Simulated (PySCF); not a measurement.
# C6H8F2: results and run times by method

C6H8F2 (SMILES FC1(F)CC2CC1C2) has 16 atoms, and is taken here as neutral and with spin multiplicity 1. A TDDFT calculation at the PBE0/def2-SVPD level (230 basis functions) needed 23 s in PySCF, on 1 thread of an AMD EPYC 9R45 (Zen 5).

Neighbour distances: C–F 1.36 Å, C–C 1.53 to 1.54 Å, C–H 1.08 to 1.09 Å. TDDFT calculations with polarisability, computed with PySCF 2.14.0 (with in-house routines). Settings: density fitting. Each run used 1 thread of an AMD EPYC 9R45 (Zen 5).

| Method | Basis | Lowest singlet excitation (eV) | HOMO–LUMO gap (eV) | Wall time | Notes |
| --- | --- | --- | --- | --- | --- |
| PBE0 | def2-SVPD (230 functions) | 8.41 | 9.47 | 23 s | 6 singlets and 2 triplets |
| WP04 | pcSseg-0 (88 functions) | 9.93 | 10.47 | 4.5 s | 1 singlet |

No ratio is drawn from the two times, since the runs differ in settings.

Times are wall-clock times, each measured once on a host shared with other jobs, which makes it rough. Results belong to these settings; their convergence is not shown here.
